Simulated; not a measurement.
# NaLaS2: results and run times by method

The system is a crystal of composition NaLaS2. A run at the HSE06 level (8 atoms, 4×4×4 k mesh) took 3.8 min, on 4 threads of an Arm Neoverse V1. Every run below took under five minutes.

Cell: 8 atoms, space group I4_1/amd, edges of 7.335 Å, angles of 133.5°, 133.5° and 67.9°, 25.55 Å³ per atom. Single points with forces, stress and bands on a path, run with an electronic-structure code. Settings: no spin polarisation. Each run used 4 threads of an Arm Neoverse V1.

| Method | Basis | k mesh | Gap (eV) | Pressure (GPa) | Largest force (eV/Å) | Wall time | Notes |
| --- | --- | --- | --- | --- | --- | --- | --- |
| PBE | PAW, 420 eV | 6×6×6 | 2.42 | 0.3 | 0.044 | 8.8 s |  |
| r²SCAN | PAW, 500 eV | 6×6×6 | 2.79 | 0.0 | 0.002 | 13 s |  |
| HSE06 | PAW, 420 eV | 4×4×4 | 3.26 | −0.3 | 0.068 | 3.8 min | also fields on a grid |
| PBE0 | PAW, 420 eV | 4×4×4 | 3.96 | −0.3 | 0.064 | 3.8 min | also fields on a grid |

No ratio to PBE is drawn for r²SCAN, HSE06 or PBE0, since the runs differ in settings.

Starting cell: 8 atoms, space group I4_1/amd, edges of 7.397 Å, angles of 133.9°, 133.9° and 67.3°, 25.86 Å³ per atom. Relaxation of cell and atoms, computed with an electronic-structure code. Further output: fields on a grid. Settings: plane waves to 500 eV with PAW; a 6×6×6 k mesh; no spin polarisation. r²SCAN took 52 s on 4 threads of an Arm Neoverse V1. Result: relaxed volume 25.55 Å³/atom, gap 2.79 eV.

The HSE06 run was launched with `dft run input.yaml --threads 4 --pin off --max-ram 5529MiB --backend cpu --events-out ev --progress --plain --runs-dir out`.

Times are wall-clock times, each measured once on a shared host, where other jobs can slow it. The program was a development build of December 2026, and later builds may differ in speed. Gaps are read on the k mesh, which can miss the band edges. The results hold for the settings shown, and need not be converged.
